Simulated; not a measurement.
# How long does PBE0 take for Si15?

Si15 has 15 atoms, and is taken here with a charge of +1 and with spin multiplicity 2. A run at the PBE0-D4/def2-SVP level (270 basis functions) finished in 88 s, on 4 threads of an Arm Neoverse V1. Every run below took under five minutes.

Neighbour distances: Si–Si 2.28 to 2.74 Å. Single points, computed with an electronic-structure code. Settings: def2-SVP (270 functions); unrestricted; no search from other starts. Each one ran with 4 threads of an Arm Neoverse V1.

| Method | Energy (hartree) | Wall time | Notes |
| --- | --- | --- | --- |
| PBE-D4 | −4338.74394 | 29 s | started from an earlier run |
| PBE0-D4 | −4339.07820 | 88 s |  |

No cost ratio is given, since the runs differ in settings.

The PBE0-D4 run was launched with `dft run in.yaml --threads 4 --pin off --events-out ev --progress --plain --max-ram 6963MiB`.

Each time is the wall time of a single run on a host shared with other jobs, which makes it rough. The program was a development build of December 2026, and later builds may differ in speed. The results hold for the settings shown, and need not be converged.
